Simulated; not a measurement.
# What BLYP and CCSD(T) cost for Li6H6

Li6H6 has 12 atoms, and is taken here with a charge of −1 and with spin multiplicity 2. A run at the CCSD(T)/def2-TZVPD level (156 basis functions) took 5.5 min, on 4 threads of an Arm Neoverse V1, building on an earlier run. Every run below took under ten minutes.

Neighbour distances: Li–Li 2.42 to 3.16 Å, Li–H 1.73 to 1.97 Å. Single points, computed with an electronic-structure code. Settings: def2-TZVPD (156 functions); unrestricted; no search from other starts; started from an earlier run. Each run used 4 threads of an Arm Neoverse V1.

| Method | Energy (hartree) | Correlation energy (hartree) | Wall time | Notes |
| --- | --- | --- | --- | --- |
| BLYP-D4 | −48.79464 | – | 3.0 s |  |
| revPBE-D4 | −48.82885 | – | 3.0 s |  |
| r²SCAN-D4 | −48.77082 | – | 5.0 s |  |
| PBE0-D4 | −48.68924 | – | 3.3 s |  |
| CCSD(T) | −48.66952 | −0.42283 | 5.5 min | no frozen orbitals |

No ratio to BLYP-D4 is drawn for r²SCAN-D4, PBE0-D4 or CCSD(T), because of different settings or a start from an earlier run. The highest filled level lies above zero in at least one run, where the extra charge is then held only by the finite basis.

The CCSD(T) run was launched with `dft run in.yaml --threads 4 --pin off --events-out ev --progress --plain --max-ram 3916MiB`.

Times are wall-clock times, each measured once on a host shared with other jobs, which makes it rough. The program was a development build of December 2026, and later builds may differ in speed. Results belong to these settings; their convergence is not shown here.
